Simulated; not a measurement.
How long does CCSD(T) take for C2H6CrO2?

C2H6CrO2 (SMILES [CH3][Cr]([CH3])(=[O])=[O]) has 11 atoms, and is taken here as neutral and with spin multiplicity 1. A run at the CCSD(T)/def2-TZVPP level (272 basis functions) took 13 min, on 4 threads of an Arm Neoverse V1.

Neighbour distances: Cr–O 1.55 Å, Cr–C 1.96 Å, C–H 1.09 Å. Single points, run with an electronic-structure code. Each run used 4 threads of an Arm Neoverse V1.

Method        Basis                       Energy (hartree)  Correlation energy (hartree)  HOMO–LUMO gap (eV)  Dipole (D)  Wall time  Notes
BLYP-D4       def2-TZVPP (272 functions)  −1274.91429       –                             2.97                –           3.4 s
revPBE-D4     def2-TZVPP (272 functions)  −1274.76633       –                             3.00                –           2.8 s
B97M-V        def2-TZVPP (272 functions)  −1274.57276       –                             3.48                –           14 s
r²SCAN-D4     def2-TZVPP (272 functions)  −1274.74583       –                             3.34                2.97        7.5 s      also forces
CAM-B3LYP-D4  def2-TZVPP (272 functions)  −1274.78287       –                             8.07                –           5.5 s
HSE06-D4      def2-TZVPP (272 functions)  −1274.34062       –                             4.70                –           4.8 s
PBE0-D4       def2-TZVPP (272 functions)  −1274.35977       –                             5.49                –           4.5 s
B2PLYP        def2-TZVPP (272 functions)  −1274.56641       –                             –                   –           16 s       9 frozen orbitals
MP2           def2-QZVPP (501 functions)  −1273.94151       −1.83251                      –                   –           2.7 min    9 frozen orbitals
RPA@PBE       def2-TZVPP (272 functions)  −1274.33320       −2.36641                      –                   –           9.5 s      9 frozen orbitals
CCSD(T)       def2-TZVPP (272 functions)  −1273.75325       −1.67594                      –                   –           13 min     9 frozen orbitals

With matching settings and hardware, B2PLYP/def2-TZVPP took about 4.7 times as long as BLYP-D4/def2-TZVPP, RPA@PBE/def2-TZVPP about 2.8 times and CCSD(T)/def2-TZVPP about 230 times. No ratio to BLYP-D4/def2-TZVPP is drawn for r²SCAN-D4/def2-TZVPP or MP2/def2-QZVPP, since the runs differ in settings.

The CCSD(T)/def2-TZVPP run was launched with:
    dft run in.yaml --threads 4 --pin off --events-out ev --progress --plain --max-ram 10444MiB

Each time is the wall time of a single run on a host shared with other jobs, which makes it rough. The program was a development build of December 2026, and later builds may differ in speed. Unless noted, its times include a search for a lower state from other starts. Results belong to these settings; their convergence is not shown here.
